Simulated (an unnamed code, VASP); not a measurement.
# Al6Ge12As6: results and run times by method

The system is an interface cell of composition Al6Ge12As6. A run at the HSE06 level (24 atoms, 4×3×1 k mesh) finished in 15 s in the unnamed code, on one NVIDIA GB200 GPU and 8 threads of an Arm Neoverse V2.

Cell: 24 atoms, edges of 4.012, 5.674 and 24.132 Å, angles of 90°. Single points with forces, populations and analysis of states, computed with the unnamed code. Settings: a 4×3×1 k mesh; no spin polarisation. Hardware for each run: one NVIDIA GB200 GPU and 8 threads of an Arm Neoverse V2.

| Method | Basis | Gap (eV) | Largest force (eV/Å) | Wall time |
| --- | --- | --- | --- | --- |
| r²SCAN | PAW, 500 eV | 0.87 | 0.029 | 3.3 s |
| HSE06 | PAW, 420 eV | 1.16 | 0.046 | 15 s |

No ratio is drawn from the two times, since the runs differ in settings.

The cell is the same as above. Single points with forces and stress, run with VASP 6.6.1. Settings: no spin polarisation. Each one ran with 1 MPI rank on an Intel Xeon.

| Method | Basis | k mesh | Gap (eV) | Largest force (eV/Å) |
| --- | --- | --- | --- | --- |
| PBEsol | PAW (Al, As, Ge_d), 410 eV | 6×4×1 | 0.43 | 0.021 |
| r²SCAN | PAW (Al, As, Ge_d), 450 eV | 4×3×1 | 0.86 | 0.032 |

The HSE06 run was launched with `dft run in.yaml --threads 8 --pin off --max-ram 118750MiB --runs-dir r --events-out ev --progress --plain --backend cuda --devices 0, --max-vram 170GiB`.

Each time is the wall time of a single run on a shared host, where other jobs can slow it. Other jobs may have used the GPU too. The unnamed code was a development build of December 2026, and later builds may differ in speed. Gaps lie between the cell's highest filled and lowest empty level on the k mesh. The results hold for the settings shown, and need not be converged.
